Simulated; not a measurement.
What HF and r²SCAN cost for C4H10B2O

C4H10B2O (SMILES BC1CC[O+]2[BH2-]C12) has 17 atoms, and is taken here as neutral and with spin multiplicity 1. A run at the r²SCAN-D4/def2-SVP level (148 basis functions) took 8.1 s, on 2 threads of an Intel Xeon at 2.5 GHz (Skylake/Cascade Lake).

Neighbour distances include: C–O 1.42 to 1.47 Å, B–O 1.58 Å, C–C 1.52 to 1.54 Å, B–C 1.55 to 1.57 Å. Single points, run with an electronic-structure code. Hardware for each run: 2 threads of an Intel Xeon at 2.5 GHz (Skylake/Cascade Lake).

Method     Basis                     Energy (hartree)  HOMO–LUMO gap (eV)  Wall time  Notes
r²SCAN-D4  def2-SVP (148 functions)  −282.91365        4.18                8.1 s      no search from other starts
HF         STO-3G (45 functions)     −278.04878        –                   1.1 s

No cost ratio is given, since the runs differ in settings.

The r²SCAN-D4/def2-SVP run was launched with:
    dft run input.yaml --threads 2 --pin off --max-ram 5220MiB --events-out events.jsonl --progress --plain --runs-dir runs

Each time is the wall time of a single run on a shared host, where other jobs can slow it. The program was a development build of December 2026, and later builds may differ in speed. Unless noted, its times include a search for a lower state from other starts. The results hold for the settings shown, and need not be converged.
